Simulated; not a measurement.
# What HF and r²SCAN cost for C4H9BOS

C4H9BOS (SMILES [BH2-]1[SH+]C12CCCO2) has 16 atoms, and is taken here as neutral and with spin multiplicity 1. A run at the r²SCAN-D4/def2-SVP level (147 basis functions) needed 6.0 s, on 2 threads of an Intel Xeon at 2.5 GHz (Skylake/Cascade Lake). Every run below took under ten seconds.

Neighbour distances include: C–S 2.03 Å, B–S 2.00 Å, C–O 1.34 to 1.43 Å, C–C 1.51 to 1.53 Å. Single points, computed with an electronic-structure code. Hardware for each run: 2 threads of an Intel Xeon at 2.5 GHz (Skylake/Cascade Lake).

| Method | Basis | Energy (hartree) | HOMO–LUMO gap (eV) | Wall time | Notes |
| --- | --- | --- | --- | --- | --- |
| r²SCAN-D4 | def2-SVP (147 functions) | −655.59819 | 5.38 | 6.0 s | no search from other starts |
| HF | STO-3G (48 functions) | −646.27785 | – | 0.75 s |  |

No ratio is drawn from the two times, since the runs differ in settings.

The r²SCAN-D4/def2-SVP run was launched with `dft run input.yaml --threads 2 --pin off --max-ram 5220MiB --events-out events.jsonl --progress --plain --runs-dir runs`.

Each time is the wall time of a single run on a host shared with other jobs, which makes it rough. The times of the program are those of a development build of December 2026. Unless noted, its times include a search for a lower state from other starts. The results hold for the settings shown, and need not be converged.
